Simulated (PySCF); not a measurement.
# Timings for C4H9F2O: PBE, PBE0 and more

C4H9F2O (SMILES CC(F)[O+](C)CF) has 16 atoms, and is taken here with a charge of +1 and with spin multiplicity 1. An NMR calculation at the PBE0/pcSseg-1 level (164 basis functions) finished in 35 s in PySCF, on 1 thread of an Intel Xeon Platinum 8375C (Ice Lake). Every run below took under a minute.

Neighbour distances: C–F 1.33 to 1.35 Å, C–O 1.45 to 1.49 Å, C–C 1.51 Å, C–H 1.09 to 1.10 Å. NMR calculations, run with PySCF 2.14.0 (with in-house routines). Settings: density fitting. Each one ran with 1 thread of an Intel Xeon Platinum 8375C (Ice Lake).
- OLYP (IGLO-II, 208 functions): 41 s; mean C shielding 106.7 ppm, mean H shielding 27.69 ppm, HOMO–LUMO gap 8.33 eV
- PBE (pcSseg-1, 164 functions; also field gradients): 35 s; mean C shielding 101.0 ppm, mean H shielding 27.08 ppm, HOMO–LUMO gap 8.22 eV
- PBE0 (pcSseg-1, 164 functions; also field gradients and fields on a grid): 35 s; mean C shielding 107.3 ppm, mean H shielding 27.17 ppm, HOMO–LUMO gap 11.29 eV

No ratio to PBE/pcSseg-1 is drawn for PBE0/pcSseg-1, since the runs differ in settings.

Each time is the wall time of a single run on a shared host, where other jobs can slow it. Results belong to these settings; their convergence is not shown here.
